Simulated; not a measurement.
# The cost of calculations on C4H7B

C4H7B (SMILES C#CBCC) has 12 atoms, and is taken here as neutral and with spin multiplicity 1. A run at the CCSD(T)/def2-TZVPP level (253 basis functions) needed 2.1 min, on 4 threads of an Arm Neoverse V1.

Neighbour distances: C–C 1.21 to 1.52 Å, B–C 1.51 to 1.56 Å, C–H 1.07 to 1.11 Å, B–H 1.20 Å. Single points, run with an electronic-structure code. Hardware for each run: 4 threads of an Arm Neoverse V1.

| Method | Basis | Energy (hartree) | Correlation energy (hartree) | HOMO–LUMO gap (eV) | Dipole (D) | Wall time | Notes |
| --- | --- | --- | --- | --- | --- | --- | --- |
| LDA | def2-TZVPP (253 functions) | −179.70708 | – | 3.67 | – | 1.2 s |  |
| revPBE-D4 | def2-TZVPP (253 functions) | −181.45577 | – | 3.85 | – | 2.0 s |  |
| B97M-V | def2-TZVPP (253 functions) | −181.50393 | – | 4.38 | – | 8.0 s |  |
| r²SCAN-D4 | def2-TZVPP (253 functions) | −181.36785 | – | 4.31 | 0.74 | 4.2 s | also forces |
| CAM-B3LYP-D4 | def2-TZVPP (253 functions) | −181.38116 | – | 8.45 | – | 2.8 s |  |
| HSE06-D4 | def2-TZVPP (253 functions) | −181.24236 | – | 5.19 | – | 2.4 s |  |
| PBE0-D4 | def2-TZVPP (253 functions) | −181.25442 | – | 5.97 | – | 2.4 s |  |
| PBE-QIDH | def2-TZVPP (253 functions) | −181.21998 | – | – | – | 5.0 s | 5 frozen orbitals |
| MP2 | def2-QZVPP (495 functions) | −181.04210 | −0.79364 | – | – | 22 s | 5 frozen orbitals |
| RPA@PBE | def2-TZVPP (253 functions) | −181.45389 | −1.25851 | – | – | 4.9 s | 5 frozen orbitals |
| CCSD(T) | def2-TZVPP (253 functions) | −181.06541 | −0.82502 | – | – | 2.1 min | 5 frozen orbitals |

With matching settings and hardware, PBE-QIDH/def2-TZVPP took about 4.3 times as long as LDA/def2-TZVPP, RPA@PBE/def2-TZVPP about 4.2 times and CCSD(T)/def2-TZVPP about 110 times. No ratio to LDA/def2-TZVPP is drawn for r²SCAN-D4/def2-TZVPP or MP2/def2-QZVPP, since the runs differ in settings.

The CCSD(T)/def2-TZVPP run was launched with `dft run in.yaml --threads 4 --pin off --events-out ev --progress --plain --max-ram 10444MiB`.

Each time is the wall time of a single run on a host shared with other jobs, which makes it rough. The times of the program are those of a development build of December 2026. Unless noted, its times include a search for a lower state from other starts. The results hold for the settings shown, and need not be converged.
